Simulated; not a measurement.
C4H7BF3N at 2 levels of theory: results, times and hardware

C4H7BF3N (SMILES BN1CC1C(F)(F)CF) has 16 atoms, and is taken here as neutral and with spin multiplicity 1. A run at the r²SCAN-D4/def2-SVP level (161 basis functions) took 1.9 s, on 4 threads of an Arm Neoverse V2.

Neighbour distances include: C–F 1.36 to 1.37 Å, C–N 1.42 Å, C–C 1.49 to 1.54 Å, B–N 1.37 Å. Single points, computed with an electronic-structure code. Each one ran with 4 threads of an Arm Neoverse V2.

Method     Basis                     Energy (hartree)  Wall time  Notes
r²SCAN-D4  def2-SVP (161 functions)  −535.07005        1.9 s      no search from other starts
HF         STO-3G (52 functions)     −525.91229        0.20 s

No cost ratio is given, since the runs differ in settings.

The r²SCAN-D4/def2-SVP run was launched with:
    dft run input.yaml --threads 4 --pin off --max-ram 7830MiB --events-out events.jsonl --progress --plain --runs-dir runs

Times are wall-clock times, each measured once on a shared host, where other jobs can slow it. The times of the program are those of a development build of December 2026. Unless noted, its times include a search for a lower state from other starts. The results hold for the settings shown, and need not be converged.
